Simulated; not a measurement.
# Hf7S: results and run times by method

The system is a crystal of composition Hf7S. A run at the r²SCAN level (8 atoms, 12×12×2 k mesh) took 82 s, on 1 thread of an Intel Xeon 6975P-C (Granite Rapids). Every run below took under five minutes.

Cell: 8 atoms, space group P-6m2, edges of 3.267, 3.267 and 18.607 Å, angles of 90°, 90° and 120°, 21.49 Å³ per atom. Single points with forces and stress, computed with an electronic-structure code. Settings: no spin polarisation. Each one ran with 1 thread of an Intel Xeon 6975P-C (Granite Rapids).
- PBE (plane waves to 420 eV with PAW; 6×6×2 mesh): 20 s; no gap, pressure 0.1 GPa, largest force 0.048 eV/Å
- r²SCAN (plane waves to 500 eV with PAW; 12×12×2 mesh): 82 s; no gap, pressure −1.0 GPa, largest force 0.086 eV/Å

No ratio is drawn from the two times, since the runs differ in settings.

The r²SCAN run was launched with `dft run input.yaml --threads 1 --pin off --max-ram 2560MiB --backend cpu --events-out ev --progress --plain --runs-dir out`.

Times are wall-clock times, each measured once on a shared host, where other jobs can slow it. The times of the program are those of a development build of December 2026. Results belong to these settings; their convergence is not shown here.
